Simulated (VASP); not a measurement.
# InAl2Sb3: results and run times by method

The system is an interface cell of composition InAl2Sb3. A run at the HSE06 level (6 atoms, 4×4×2 k mesh) took 50 min in VASP, with 1 MPI rank on an Intel Xeon.

Cell: 6 atoms, edges of 4.354, 4.354 and 10.987 Å, angles of 90°, 90° and 120°. Single points with forces and stress, run with VASP 6.6.1. Settings: plane waves to 400 eV with PAW (Al, In_d, Sb); no spin polarisation.

| Method | k mesh | Gap (eV) | Largest force (eV/Å) | Wall time | Hardware | Notes |
| --- | --- | --- | --- | --- | --- | --- |
| PBEsol | 6×6×3 | 0.70 | 0.027 | 93 s | 1 MPI rank, Intel Xeon Platinum 8259CL (Cascade Lake) |  |
| HSE06 | 4×4×2 | 1.36 | 0.042 | 50 min | 1 MPI rank, Intel Xeon | also fields on a grid |

No cost ratio is given, since the runs differ in hardware and settings. The time of HSE06 includes a first step with PBE, which took 28 s.

Each step of the HSE06 run was launched with `mpirun -np 1 vasp_std > vasp.out`.

Each time is the wall time of a single run on a shared host, where other jobs can slow it. Gaps lie between the cell's highest filled and lowest empty level on the k mesh. Results belong to these settings; their convergence is not shown here.
